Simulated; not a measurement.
# The cost of calculations on C4H6GaNO

C4H6GaNO has 13 atoms, and is taken here as neutral and with spin multiplicity 1. A run at the CCSD(T)/def2-SVP level (146 basis functions) took 66 s, on 2 threads of an Intel Xeon Platinum 8488C (Sapphire Rapids). Every run below took under five minutes.

Neighbour distances include: Ga–O 1.84 Å, Ga–C 1.96 Å, C–O 1.32 Å, C–N 1.16 Å. Single points, computed with an electronic-structure code. Each one ran with 2 threads of an Intel Xeon Platinum 8488C (Sapphire Rapids).

| Method | Basis | Energy (hartree) | Correlation energy (hartree) | Wall time | Notes |
| --- | --- | --- | --- | --- | --- |
| MP2 | def2-TZVPP (318 functions) | −2208.92458 | −1.28775 | 20 s | 15 frozen orbitals |
| CCSD(T) | def2-SVP (146 functions) | −2208.20807 | −1.14945 | 66 s | 15 frozen orbitals |

No cost ratio is given, since the runs differ in settings.

Another geometry was used too. Neighbour distances include: Ga–O 1.76 Å, Ga–C 2.03 Å, C–O 1.33 Å, C–N 1.15 Å. Single point, computed with an electronic-structure code. Settings: def2-SVP (146 functions); no search from other starts. r²SCAN-D4 took 3.9 s on 2 threads of an Intel Xeon Platinum 8488C (Sapphire Rapids). Result: energy −2210.21341 hartree, HOMO–LUMO gap 3.96 eV.

The CCSD(T)/def2-SVP run was launched with `dft run input.yaml --threads 2 --pin off --max-ram 5220MiB --events-out events.jsonl --progress --plain --runs-dir runs`.

Each time is the wall time of a single run on a host shared with other jobs, which makes it rough. The program was a development build of December 2026, and later builds may differ in speed. Unless noted, its times include a search for a lower state from other starts. Results belong to these settings; their convergence is not shown here.
